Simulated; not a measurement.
How long does CCSD(T) take for C2H5FO2Si?

C2H5FO2Si (SMILES C[SiH](F)OC=O) has 11 atoms, and is taken here as neutral and with spin multiplicity 1. A run at the CCSD(T)/def2-SVP level (113 basis functions) took 20 s, on 2 threads of an Intel Xeon at 2.7 GHz.

Neighbour distances include: Si–F 1.62 Å, Si–O 1.71 Å, Si–C 1.84 Å, C–O 1.20 to 1.33 Å. Single points, computed with an electronic-structure code. Each one ran with 2 threads of an Intel Xeon at 2.7 GHz.

Method   Basis                       Energy (hartree)  Correlation energy (hartree)  HOMO–LUMO gap (eV)  Dipole (D)  Wall time  Notes
PBE0     def2-SVPD (173 functions)   −618.34080        –                             8.21                0.83        8.1 s      also forces
MP2      def2-TZVPP (267 functions)  −618.20158        −1.16042                      –                   –           15 s       10 frozen orbitals
CCSD(T)  def2-SVP (113 functions)    −617.50034        −0.97356                      –                   –           20 s       10 frozen orbitals

No ratio to PBE0/def2-SVPD is drawn for MP2/def2-TZVPP or CCSD(T)/def2-SVP, since the runs differ in settings.

Another geometry was used too. Neighbour distances include: Si–F 1.61 Å, Si–O 1.66 Å, Si–C 1.88 Å, C–O 1.19 to 1.32 Å. Single point, computed with an electronic-structure code. Settings: def2-SVP (113 functions); no search from other starts. r²SCAN-D4 took 2.7 s on 2 threads of an Intel Xeon at 2.7 GHz. Result: energy −618.59037 hartree.

The CCSD(T)/def2-SVP run was launched with:
    dft run input.yaml --threads 2 --pin off --max-ram 4350MiB --events-out events.jsonl --progress --plain --runs-dir runs

Times are wall-clock times, each measured once on a shared host, where other jobs can slow it. The times of the program are those of a development build of December 2026. Unless noted, its times include a search for a lower state from other starts. The results hold for the settings shown, and need not be converged.
